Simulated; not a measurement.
C8H16: results and run times by method

C8H16 has 24 atoms, and is taken here with a charge of +1 and with spin multiplicity 2. A run at the CCSD(T)/def2-TZVPP level (472 basis functions) took 12 min, on one NVIDIA H100 GPU and 4 threads of an AMD EPYC 7R13 (Zen 3).

Neighbour distances: C–C 1.33 to 1.53 Å, C–H 1.09 to 1.10 Å. Single points, run with an electronic-structure code. Settings: unrestricted. Hardware for each run: one NVIDIA H100 GPU and 4 threads of an AMD EPYC 7R13 (Zen 3).

Method     Basis                       Energy (hartree)  Correlation energy (hartree)  Wall time  Notes
PBE-D4     def2-TZVPP (472 functions)  −313.82852        –                             28 s
r²SCAN-D4  def2-TZVPP (472 functions)  −314.06867        –                             22 s
B3LYP-D4   def2-TZVPP (472 functions)  −314.30525        –                             16 s
PBE0-D4    def2-TZVPP (472 functions)  −313.88296        –                             17 s
ωB97M-V    def2-TZVPP (472 functions)  −314.07606        –                             27 s
B2PLYP     def2-TZVPP (472 functions)  −313.94890        –                             15 s       8 frozen orbitals
MP2        def2-QZVPP (936 functions)  −313.50079        −1.41153                      23 s       8 frozen orbitals
CCSD(T)    def2-TZVPP (472 functions)  −313.55192        −1.47737                      12 min     8 frozen orbitals

No ratio to PBE-D4/def2-TZVPP is drawn for the higher levels, because of different settings or searches for a lower state.

The CCSD(T)/def2-TZVPP run was launched with:
    dft run in.yaml --threads 4 --pin off --events-out ev --progress --plain --max-ram 66560MiB --backend cuda --devices 0, --max-vram 37GiB

Times are wall-clock times, each measured once on a host shared with other jobs, which makes it rough. Other jobs may have used the GPU too. The times of the program are those of a development build of December 2026. Unless noted, its times include a search for a lower state from other starts. Results belong to these settings; their convergence is not shown here.
